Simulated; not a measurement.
# How long does CCSD(T) take for BSi2NH8O2?

BSi2NH8O2 (SMILES NBO[SiH2]O[SiH3]) has 14 atoms, and is taken here as neutral and with spin multiplicity 1. A run at the CCSD(T)/def2-SVP level (132 basis functions) took 20 s, on 2 threads of an Arm Neoverse V2. Every run below took under a minute.

Neighbour distances include: Si–O 1.65 to 1.66 Å, B–O 1.38 Å, B–N 1.40 Å, Si–H 1.49 Å. Single points, run with an electronic-structure code. Each one ran with 2 threads of an Arm Neoverse V2.

| Method | Basis | Energy (hartree) | Correlation energy (hartree) | HOMO–LUMO gap (eV) | Dipole (D) | Wall time | Notes |
| --- | --- | --- | --- | --- | --- | --- | --- |
| PBE0 | def2-SVPD (198 functions) | −813.20530 | – | 7.87 | 1.81 | 7.2 s | also forces |
| MP2 | def2-TZVPP (320 functions) | −812.78096 | −1.02690 | – | – | 9.3 s | 14 frozen orbitals |
| CCSD(T) | def2-SVP (132 functions) | −812.14708 | −0.89484 | – | – | 20 s | 14 frozen orbitals |

No ratio to PBE0/def2-SVPD is drawn for MP2/def2-TZVPP or CCSD(T)/def2-SVP, since the runs differ in settings.

Another geometry was used too. Neighbour distances include: Si–O 1.60 to 1.63 Å, B–O 1.35 Å, B–N 1.39 Å, Si–H 1.46 to 1.47 Å. Single point, computed with an electronic-structure code. Settings: def2-SVP (132 functions); no search from other starts. r²SCAN-D4 took 2.4 s on 2 threads of an Arm Neoverse V2. Result: energy −813.50854 hartree, HOMO–LUMO gap 6.69 eV.

The CCSD(T)/def2-SVP run was launched with `dft run input.yaml --threads 2 --pin off --max-ram 6090MiB --events-out events.jsonl --progress --plain --runs-dir runs`.

Each time is the wall time of a single run on a host shared with other jobs, which makes it rough. The times of the program are those of a development build of December 2026. Unless noted, its times include a search for a lower state from other starts. Results belong to these settings; their convergence is not shown here.
